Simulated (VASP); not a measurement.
# CaY3Os: results and run times by method

The system is a crystal of composition CaY3Os. A run at the r²SCAN level (10 atoms, 6×6×6 k mesh) needed 75 min in VASP, with 1 MPI rank on an AMD EPYC (Zen 5).

Cell: 10 atoms, space group P6_3/mmc, edges of 7.708, 7.708 and 6.161 Å, angles of 90°, 90° and 120°, 31.70 Å³ per atom. Single points with forces and stress, computed with VASP 6.6.1. Settings: a 6×6×6 k mesh; no spin polarisation. Each run used 1 MPI rank on an AMD EPYC (Zen 5).

| Method | Basis | Gap (eV) | Pressure (GPa) | Largest force (eV/Å) | Wall time |
| --- | --- | --- | --- | --- | --- |
| PBE | PAW (Ca_sv, Os, Y_sv), 600 eV | none | 0.0 | 0.002 | 14 min |
| r²SCAN | PAW (Ca_sv, Os, Y_sv), 660 eV | none | 0.1 | 0.138 | 75 min |

No cost ratio is given, since the runs differ in settings. The time of r²SCAN includes a first step with PBE, which took 19 min.

Each step of the r²SCAN run was launched with `mpirun -np 1 vasp_std > vasp.out`.

Each time is the wall time of a single run on a host shared with other jobs, which makes it rough. The results hold for the settings shown, and need not be converged.
